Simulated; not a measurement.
# CH4AlFTe at 2 levels of theory: results, times and hardware

CH4AlFTe (SMILES [CH3][Al]([F])[TeH]) has 8 atoms, and is taken here as neutral and with spin multiplicity 3, which need not be its ground state. A run at the PBE0/def2-TZVPD level (215 basis functions) took 3.9 min, on 1 thread of an AMD EPYC (Zen 3). Every run below took under five minutes.

Neighbour distances include: Al–Te 2.53 Å, Al–F 1.67 Å, Al–C 1.94 Å, Te–H 1.67 Å. Single point, run with an electronic-structure code. Settings: def2-TZVPD (215 functions); unrestricted; core potential. PBE0 took 3.9 min on 1 thread of an AMD EPYC (Zen 3). Result: energy −650.59947 hartree.

Another geometry was used too. Neighbour distances include: Al–Te 2.52 Å, Al–F 1.66 Å, Al–C 1.99 Å, Te–H 1.64 Å. Single point, computed with an electronic-structure code. Settings: def2-SVP (92 functions); unrestricted; no search from other starts; core potential. r²SCAN-D4 took 17 s on 1 thread of an AMD EPYC (Zen 3). Result: energy −650.58588 hartree.

The PBE0/def2-TZVPD run was launched with `dft run input.yaml --threads 1 --pin off --max-ram 2610MiB --events-out events.jsonl --progress --plain --runs-dir runs`.

Times are wall-clock times, each measured once on a host shared with other jobs, which makes it rough. The program was a development build of December 2026, and later builds may differ in speed. Unless noted, its times include a search for a lower state from other starts. Results belong to these settings; their convergence is not shown here.
